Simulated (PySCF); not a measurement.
# Timings for LuH8O4: revPBE, CAM-B3LYP and more

LuH8O4 has 13 atoms, and is taken here with a charge of +3 and with spin multiplicity 1. A run at the CAM-B3LYP level (129 basis functions) finished in 19 s in PySCF, on 2 threads of an Arm Neoverse N1, building on an earlier run. Every run below took under a minute.

Neighbour distances: Lu–O 2.22 Å, O–H 0.99 Å. Single points with forces, run with PySCF 2.14.0. Settings: Lu lcecp-1-SVP with ECP60, O def2-SVP, H def2-SVP (129 functions); density fitting; 14 f electrons in the core, outside the multiplicity; started from an earlier run. Each one ran with 2 threads of an Arm Neoverse N1.
- revPBE: 15 s; energy −344.42922 hartree, HOMO–LUMO gap 6.81 eV
- r²SCAN: 24 s; energy −344.36548 hartree, HOMO–LUMO gap 7.57 eV
- CAM-B3LYP: 19 s; energy −344.37347 hartree, HOMO–LUMO gap 12.35 eV
- ωB97X: 19 s; energy −344.43493 hartree, HOMO–LUMO gap 14.55 eV

No ratio to revPBE is drawn for r²SCAN, CAM-B3LYP or ωB97X, because of a start from an earlier run.

The CAM-B3LYP run was launched with `OMP_NUM_THREADS=2 python run.py`.

Times are wall-clock times, each measured once on a host shared with other jobs, which makes it rough. Results belong to these settings; their convergence is not shown here.
